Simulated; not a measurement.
# C6H8O: results and run times by method

C6H8O (SMILES C=C(O)C1CC1=C) has 15 atoms, and is taken here as neutral and with spin multiplicity 1. A run at the CCSD(T)/def2-SVP level (138 basis functions) took 39 s, on 2 threads of an Arm Neoverse V2.

Neighbour distances: C–O 1.36 Å, C–C 1.33 to 1.54 Å, O–H 0.97 Å, C–H 1.09 to 1.10 Å. Single points, computed with an electronic-structure code. Each one ran with 2 threads of an Arm Neoverse V2.

| Method | Basis | Energy (hartree) | Correlation energy (hartree) | Wall time | Notes |
| --- | --- | --- | --- | --- | --- |
| MP2 | def2-TZVPP (329 functions) | −307.95856 | −1.20779 | 12 s | 7 frozen orbitals |
| CCSD(T) | def2-SVP (138 functions) | −307.48720 | −1.08099 | 39 s | 7 frozen orbitals |

No ratio is drawn from the two times, since the runs differ in settings.

Another geometry was used too. Neighbour distances: C–O 1.37 Å, C–C 1.31 to 1.53 Å, O–H 0.96 Å, C–H 1.07 to 1.08 Å. Single point, run with an electronic-structure code. Settings: def2-SVP (138 functions); no search from other starts. r²SCAN-D4 took 2.2 s on 2 threads of an Arm Neoverse V2. Result: energy −308.17487 hartree, HOMO–LUMO gap 4.68 eV.

The CCSD(T)/def2-SVP run was launched with `dft run input.yaml --threads 2 --pin off --max-ram 5220MiB --events-out events.jsonl --progress --plain --runs-dir runs`.

Each time is the wall time of a single run on a host shared with other jobs, which makes it rough. The program was a development build of December 2026, and later builds may differ in speed. Unless noted, its times include a search for a lower state from other starts. Results belong to these settings; their convergence is not shown here.
